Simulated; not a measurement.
# Timings for CoBr4: PBE and r²SCAN

The system is a crystal of composition CoBr4. A run at the r²SCAN level (5 atoms, 6×6×10 k mesh) took 23 s, on 1 thread of an Intel Xeon 6975P-C (Granite Rapids). Every run below took under a minute.

Cell: 5 atoms, space group Cmmm, edges of 6.991, 6.991 and 3.343 Å, angles of 90°, 90° and 76.1°, 31.72 Å³ per atom. Single points with forces and stress, run with an electronic-structure code. Settings: a 6×6×10 k mesh; no spin polarisation. Each one ran with 1 thread of an Intel Xeon 6975P-C (Granite Rapids).
- PBE (plane waves to 420 eV with PAW; started from an earlier run; also bands on a path, DOS, Bader charges, populations and fields on a grid): 58 s; no gap, pressure 0.0 GPa, largest force 0.002 eV/Å
- r²SCAN (plane waves to 500 eV with PAW): 23 s; no gap, pressure −0.7 GPa, largest force 0.026 eV/Å

No cost ratio is given, since the runs differ in settings.

The r²SCAN run was launched with `dft run input.yaml --threads 1 --pin off --max-ram 2560MiB --backend cpu --events-out ev --progress --plain --runs-dir out`.

Each time is the wall time of a single run on a host shared with other jobs, which makes it rough. The program was a development build of December 2026, and later builds may differ in speed. The results hold for the settings shown, and need not be converged.
